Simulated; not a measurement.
Timings for CH6AlFSi: BLYP, CCSD(T) and more

CH6AlFSi (SMILES F[CH2][AlH][SiH3]) has 10 atoms, and is taken here as neutral and with spin multiplicity 1. A run at the CCSD(T)/def2-TZVPP level (230 basis functions) took 2.0 min, on 2 threads of an Arm Neoverse V1. Every run below took under five minutes.

Neighbour distances include: Al–Si 2.45 Å, Al–C 1.98 Å, C–F 1.40 Å, Si–H 1.49 Å. Single points, run with an electronic-structure code. Hardware for each run: 2 threads of an Arm Neoverse V1.

Method      Basis                       Energy (hartree)  Correlation energy (hartree)  HOMO–LUMO gap (eV)  Dipole (D)  Wall time  Notes
BLYP-D4     def2-TZVPP (230 functions)  −673.49856        –                             3.56                –           2.7 s
revPBE-D4   def2-TZVPP (230 functions)  −673.37813        –                             3.60                –           2.8 s
B97M-V      def2-TZVPP (230 functions)  −673.35318        –                             3.95                –           11 s
r²SCAN-D4   def2-TZVPP (230 functions)  −673.39629        –                             4.05                1.57        7.0 s      also forces
HSE06-D4    def2-TZVPP (230 functions)  −673.11950        –                             4.77                –           4.2 s
PBE0-D4     def2-TZVPP (230 functions)  −673.13946        –                             5.53                –           4.1 s
r²SCANh-D4  def2-TZVPP (230 functions)  −673.38589        –                             4.78                –           7.5 s
B2PLYP      def2-TZVPP (230 functions)  −673.18507        –                             –                   –           7.5 s      12 frozen orbitals
MP2         def2-QZVPP (434 functions)  −672.39351        −0.67698                      –                   –           27 s       12 frozen orbitals
RPA@PBE     def2-TZVPP (230 functions)  −672.73401        −1.09517                      –                   –           7.0 s      12 frozen orbitals
CCSD(T)     def2-TZVPP (230 functions)  −672.39316        −0.69893                      –                   –           2.0 min    12 frozen orbitals

With matching settings and hardware, B2PLYP/def2-TZVPP took about 2.8 times as long as BLYP-D4/def2-TZVPP, RPA@PBE/def2-TZVPP about 2.6 times and CCSD(T)/def2-TZVPP about 45 times. No ratio to BLYP-D4/def2-TZVPP is drawn for r²SCAN-D4/def2-TZVPP or MP2/def2-QZVPP, since the runs differ in settings.

The CCSD(T)/def2-TZVPP run was launched with:
    dft run in.yaml --threads 2 --pin off --events-out ev --progress --plain --max-ram 4352MiB

Each time is the wall time of a single run on a shared host, where other jobs can slow it. The program was a development build of December 2026, and later builds may differ in speed. Unless noted, its times include a search for a lower state from other starts. The results hold for the settings shown, and need not be converged.
